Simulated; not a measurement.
# The cost of calculations on Si14H20

Si14H20 has 34 atoms, and is taken here with a charge of −1 and with spin multiplicity 2. A run at the PBE0-D4/def2-TZVP level (638 basis functions) took 26 s, on one NVIDIA H100 GPU and 2 threads of an AMD EPYC 7R13 (Zen 3). Every run below took under a minute.

Neighbour distances: Si–Si 2.35 to 2.36 Å, Si–H 1.51 Å. Single points, run with an electronic-structure code. Settings: def2-TZVP (638 functions); unrestricted; no search from other starts; density fitting. Each one ran with one NVIDIA H100 GPU and 2 threads of an AMD EPYC 7R13 (Zen 3).

| Method | Energy (hartree) | Wall time | Notes |
| --- | --- | --- | --- |
| LDA | −4048.92002 | 27 s | started from an earlier run |
| PBE-D4 | −4063.19074 | 15 s | started from an earlier run |
| PBE0-D4 | −4063.58768 | 26 s |  |

No ratio to PBE-D4 is drawn for PBE0-D4, since the runs differ in settings. The highest filled level lies above zero in at least one run, where the extra charge is then held only by the finite basis.

The PBE0-D4 run was launched with `dft run in.yaml --threads 2 --pin off --events-out ev --progress --plain --max-ram 32768MiB --backend cuda --devices 0, --max-vram 18GiB`.

Each time is the wall time of a single run on a host shared with other jobs, which makes it rough. Other jobs may have used the GPU too. The times of the program are those of a development build of December 2026. The results hold for the settings shown, and need not be converged.
